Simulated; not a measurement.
# C5H6F3P: results and run times by method

C5H6F3P (SMILES CC#CPCC(F)(F)F) has 15 atoms, and is taken here as neutral and with spin multiplicity 1. A run at the r²SCAN-D4/def2-SVP level (160 basis functions) needed 1.9 s, on 4 threads of an Arm Neoverse V2.

Neighbour distances include: C–P 1.76 to 1.89 Å, C–F 1.34 Å, C–C 1.21 to 1.50 Å, P–H 1.41 Å. Single points, computed with an electronic-structure code. Hardware for each run: 4 threads of an Arm Neoverse V2.

| Method | Basis | Energy (hartree) | Wall time | Notes |
| --- | --- | --- | --- | --- |
| r²SCAN-D4 | def2-SVP (160 functions) | −834.22963 | 1.9 s | no search from other starts |
| HF | STO-3G (55 functions) | −821.50459 | 0.20 s |  |

No ratio is drawn from the two times, since the runs differ in settings.

The r²SCAN-D4/def2-SVP run was launched with `dft run input.yaml --threads 4 --pin off --max-ram 7830MiB --events-out events.jsonl --progress --plain --runs-dir runs`.

Each time is the wall time of a single run on a shared host, where other jobs can slow it. The times of the program are those of a development build of December 2026. Unless noted, its times include a search for a lower state from other starts. The results hold for the settings shown, and need not be converged.
